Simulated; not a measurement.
# The cost of calculations on Sc2Co

The system is a crystal of composition Sc2Co. A run at the r²SCAN level (6 atoms, 7×7×7 k mesh) took 25 s, on 2 threads of an Intel Xeon Platinum 8488C (Sapphire Rapids). Every run below took under a minute.

Cell: 6 atoms, space group I4/mcm, edges of 5.313 Å, angles of 106.2°, 106.2° and 116.2°, 19.04 Å³ per atom. Single points with forces, stress and fields on a grid, run with an electronic-structure code. Settings: no spin polarisation.

| Method | Basis | k mesh | Gap (eV) | Pressure (GPa) | Largest force (eV/Å) | Wall time | Hardware | Notes |
| --- | --- | --- | --- | --- | --- | --- | --- | --- |
| PBE | PAW, 420 eV | 8×8×8 | none | −2.1 | 0.203 | 18 s | 1 thread, Intel Xeon at 2.8 GHz (Skylake/Cascade Lake) | also populations |
| r²SCAN | PAW (an earlier set), 500 eV | 7×7×7 | none | −3.0 | 0.276 | 25 s | 2 threads, Intel Xeon Platinum 8488C (Sapphire Rapids) |  |

No cost ratio is given, since the runs differ in hardware and settings.

The r²SCAN run was launched with `dft run input.yaml --threads 2 --pin off --max-ram 5632MiB --backend cpu --events-out ev --progress --plain --runs-dir out`.

Each time is the wall time of a single run on a host shared with other jobs, which makes it rough. The times of the program are those of a development build of December 2026. Results belong to these settings; their convergence is not shown here.
